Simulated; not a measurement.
# Fe2O2: results and run times by method

Fe2O2 has 4 atoms, and is taken here with a charge of +1 and with spin multiplicity 2. A run at the PBE0-D4/def2-TZVP level (152 basis functions) finished in 15 s, on 4 threads of an Arm Neoverse V1, building on an earlier run. Every run below took under a minute.

Neighbour distances: Fe–Fe 1.92 Å, Fe–O 1.55 to 1.76 Å. Single points, run with an electronic-structure code. Settings: def2-TZVP (152 functions); unrestricted; no search from other starts; started from an earlier run. Each run used 4 threads of an Arm Neoverse V1.
- PBE-D4: 8.0 s; energy −2677.02893 hartree
- r²SCAN-D4: 20 s; energy −2677.50241 hartree
- PBE0-D4: 15 s; energy −2676.93655 hartree

No ratio to PBE-D4 is drawn for r²SCAN-D4 or PBE0-D4, because of a start from an earlier run. ⟨S²⟩ of the unrestricted determinant reaches 3.40, against 0.75 for a pure spin state.

The PBE0-D4 run was launched with `dft run in.yaml --threads 4 --pin off --events-out ev --progress --plain --max-ram 3916MiB`.

Times are wall-clock times, each measured once on a host shared with other jobs, which makes it rough. The times of the program are those of a development build of December 2026. Results belong to these settings; their convergence is not shown here.
